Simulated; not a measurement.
C5H6F2OS: results and run times by method

C5H6F2OS (SMILES O=S1C=C(C(F)F)CC1) has 15 atoms, and is taken here as neutral and with spin multiplicity 1. A run at the r²SCAN-D4/def2-SVP level (160 basis functions) needed 2.7 s, on 4 threads of an Arm Neoverse V1. Every run below took under ten seconds.

Neighbour distances include: S–O 1.46 Å, C–S 1.82 to 1.86 Å, C–F 1.35 to 1.36 Å, C–C 1.32 to 1.52 Å. Single points, computed with an electronic-structure code. Each run used 4 threads of an Arm Neoverse V1.

Method     Basis                     Energy (hartree)  Wall time  Notes
r²SCAN-D4  def2-SVP (160 functions)  −866.43003        2.7 s      no search from other starts
HF         STO-3G (55 functions)     −853.42281        0.33 s

No ratio is drawn from the two times, since the runs differ in settings.

The r²SCAN-D4/def2-SVP run was launched with:
    dft run input.yaml --threads 4 --pin off --max-ram 7830MiB --events-out events.jsonl --progress --plain --runs-dir runs

Times are wall-clock times, each measured once on a shared host, where other jobs can slow it. The times of the program are those of a development build of December 2026. Unless noted, its times include a search for a lower state from other starts. Results belong to these settings; their convergence is not shown here.
